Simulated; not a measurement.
# The cost of calculations on GaH2SO2F

GaH2SO2F (SMILES [OH][Ga]([OH])[S]F) has 7 atoms, and is taken here as neutral and with spin multiplicity 1. A run at the CCSD(T)/def2-SVP level (102 basis functions) took 35 s, on 1 thread of an Intel Xeon at 2.5 GHz (Skylake/Cascade Lake). Every run below took under a minute.

Neighbour distances: Ga–S 2.23 Å, Ga–O 1.79 to 1.80 Å, S–F 1.68 Å, O–H 0.97 Å. Single points, run with an electronic-structure code. Each run used 1 thread of an Intel Xeon at 2.5 GHz (Skylake/Cascade Lake).

| Method | Basis | Energy (hartree) | Correlation energy (hartree) | Wall time | Notes |
| --- | --- | --- | --- | --- | --- |
| MP2 | def2-TZVPP (211 functions) | −2572.42218 | −1.12698 | 23 s | 17 frozen orbitals |
| CCSD(T) | def2-SVP (102 functions) | −2571.51216 | −0.93440 | 35 s | 17 frozen orbitals |

No ratio is drawn from the two times, since the runs differ in settings.

Another geometry was used too. Neighbour distances: Ga–S 2.24 Å, Ga–O 1.74 Å, S–F 1.68 Å, O–H 0.96 Å. Single point, run with an electronic-structure code. Settings: def2-SVP (102 functions); no search from other starts. r²SCAN-D4 took 5.7 s on 1 thread of an Intel Xeon at 2.5 GHz (Skylake/Cascade Lake). Result: energy −2573.87168 hartree.

The CCSD(T)/def2-SVP run was launched with `dft run input.yaml --threads 1 --pin off --max-ram 2610MiB --events-out events.jsonl --progress --plain --runs-dir runs`.

Each time is the wall time of a single run on a shared host, where other jobs can slow it. The times of the program are those of a development build of December 2026. Unless noted, its times include a search for a lower state from other starts. The results hold for the settings shown, and need not be converged.
